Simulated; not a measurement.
# What HF and r²SCAN cost for C4H8SSi

C4H8SSi (SMILES [SiH3]SC12CC1C2) has 14 atoms, and is taken here as neutral and with spin multiplicity 1. A run at the r²SCAN-D4/def2-SVP level (132 basis functions) finished in 2.2 s, on 4 threads of an Arm Neoverse V1. Every run below took under ten seconds.

Neighbour distances include: Si–S 2.15 Å, C–S 1.76 Å, C–C 1.49 to 1.50 Å, Si–H 1.45 to 1.46 Å. Single points, run with an electronic-structure code. Each one ran with 4 threads of an Arm Neoverse V1.

| Method | Basis | Energy (hartree) | Wall time | Notes |
| --- | --- | --- | --- | --- |
| r²SCAN-D4 | def2-SVP (132 functions) | −844.37875 | 2.2 s | no search from other starts |
| HF | STO-3G (46 functions) | −832.98527 | 0.18 s |  |

No ratio is drawn from the two times, since the runs differ in settings.

The r²SCAN-D4/def2-SVP run was launched with `dft run input.yaml --threads 4 --pin off --max-ram 7830MiB --events-out events.jsonl --progress --plain --runs-dir runs`.

Times are wall-clock times, each measured once on a shared host, where other jobs can slow it. The program was a development build of December 2026, and later builds may differ in speed. Unless noted, its times include a search for a lower state from other starts. The results hold for the settings shown, and need not be converged.
